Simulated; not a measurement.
# C3H4B at 2 levels of theory: results, times and hardware

C3H4B (SMILES CC1=[C]B1) has 8 atoms, and is taken here as neutral and with spin multiplicity 2. A run at the r²SCAN-D4/def2-SVP level (76 basis functions) needed 3.6 s, on 1 thread of an Intel Xeon Platinum 8175M (Skylake). Every run below took under ten seconds.

Neighbour distances: C–C 1.33 to 1.47 Å, B–C 1.49 to 1.53 Å, C–H 1.09 Å, B–H 1.15 Å. Single points, computed with an electronic-structure code. Settings: unrestricted. Each one ran with 1 thread of an Intel Xeon Platinum 8175M (Skylake).
- r²SCAN-D4 (def2-SVP, 76 functions; no search from other starts): 3.6 s; energy −141.24965 hartree
- HF (STO-3G, 24 functions): 0.30 s; energy −138.77571 hartree

No ratio is drawn from the two times, since the runs differ in settings.

The r²SCAN-D4/def2-SVP run was launched with `dft run input.yaml --threads 1 --pin off --max-ram 2610MiB --events-out events.jsonl --progress --plain --runs-dir runs`.

Each time is the wall time of a single run on a host shared with other jobs, which makes it rough. The program was a development build of December 2026, and later builds may differ in speed. Unless noted, its times include a search for a lower state from other starts. The results hold for the settings shown, and need not be converged.
